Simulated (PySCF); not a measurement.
# What PBE and PBE0 cost for C3H7OSe

C3H7OSe (SMILES CCOC[Se-]) has 12 atoms, and is taken here with a charge of −1 and with spin multiplicity 1. A TDDFT calculation at the PBE0/def2-SVPD level (180 basis functions) took 23 s in PySCF, on 1 thread of an Arm Neoverse V1. Every run below took under a minute.

Neighbour distances: C–Se 1.96 Å, C–O 1.38 to 1.41 Å, C–C 1.52 Å, C–H 1.09 to 1.10 Å. TDDFT calculations with polarisability, run with PySCF 2.14.0 (with in-house routines). Settings: def2-SVPD (180 functions); density fitting. Each run used 1 thread of an Arm Neoverse V1.
- PBE (1 singlet and 5 triplets; continuum solvent, acetonitrile): 13 s; lowest singlet excitation 4.01 eV, HOMO–LUMO gap 3.97 eV
- PBE0 (6 singlets and 2 triplets; also fields on a grid): 23 s; lowest singlet excitation 3.35 eV, HOMO–LUMO gap 4.24 eV

No ratio is drawn from the two times, since the runs differ in settings.

Each time is the wall time of a single run on a host shared with other jobs, which makes it rough. The results hold for the settings shown, and need not be converged.
